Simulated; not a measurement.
# Zn64Se65: results and run times by method

The system is a supercell of composition Zn64Se65. A run at the HSE06 level (129 atoms, 1×1×1 k mesh) needed 77 s, on one NVIDIA H100 GPU and 4 threads of an AMD EPYC 7R13 (Zen 3), building on an earlier run. Every run below took under five minutes.

Cell: 129 atoms, edges of 16.023 Å, angles of 60°, 22.55 Å³ per atom. Single points with forces, run with an electronic-structure code. Settings: no spin polarisation. Hardware for each run: one NVIDIA H100 GPU and 4 threads of an AMD EPYC 7R13 (Zen 3).

| Method | Basis | k mesh | Gap (eV) | Largest force (eV/Å) | Wall time | Notes |
| --- | --- | --- | --- | --- | --- | --- |
| PBE | PAW (an earlier set), 420 eV | 1×1×1 | 1.13 | 0.167 | 6.0 s | started from an earlier run |
| r²SCAN | PAW (an earlier set), 500 eV | 1×1×1 shifted | 1.93 | 0.360 | 12 s |  |
| HSE06 | PAW (an earlier set), 420 eV | 1×1×1 | 2.23 | 0.342 | 77 s | started from an earlier run; also populations and analysis of states |

No ratio to PBE is drawn for r²SCAN or HSE06, since the runs differ in settings. From PBE to HSE06 the gap goes from 1.13 to 2.23 eV.

Times are wall-clock times, each measured once on a host shared with other jobs, which makes it rough. Other jobs may have used the GPU too. The program was a development build of December 2026, and later builds may differ in speed. Gaps lie between the cell's highest filled and lowest empty level on the k mesh. Results belong to these settings; their convergence is not shown here.
